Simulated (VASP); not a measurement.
# Fe2IrO4 at 2 levels of theory: results, times and hardware

The system is a crystal of composition Fe2IrO4. A run at the r²SCAN level (14 atoms, 5×5×5 k mesh) finished in 11 min in VASP, with 1 MPI rank on an Intel Xeon Platinum 8375C (Ice Lake).

Cell: 14 atoms, space group Fd-3m, edges of 5.901 Å, angles of 60°, 10.38 Å³ per atom. Single point, computed with VASP 6.6.1. Settings: plane waves to 660 eV with PAW (Fe, Ir, O); a 5×5×5 k mesh; no spin polarisation. r²SCAN took 11 min with 1 MPI rank on an Intel Xeon Platinum 8375C (Ice Lake). Result: no gap, pressure 8.7 GPa.

The time of r²SCAN includes a first step with PBE, which took 3.3 min.

Another cell: 14 atoms, space group Fd-3m, edges of 5.891 Å, angles of 60°, 10.33 Å³ per atom. Single point with forces and stress, run with VASP 6.6.1. Settings: plane waves to 600 eV with PAW (Fe, Ir, O); a 7×7×7 k mesh; no spin polarisation. PBE took 5.3 min with 1 MPI rank on an AMD EPYC (Zen 5). Result: no gap, pressure 4.7 GPa, largest force 3.942 eV/Å.

The forces show that the atoms are well away from equilibrium.

Each step of the r²SCAN run was launched with `mpirun -np 1 vasp_std > vasp.out`.

Each time is the wall time of a single run on a shared host, where other jobs can slow it. Results belong to these settings; their convergence is not shown here.
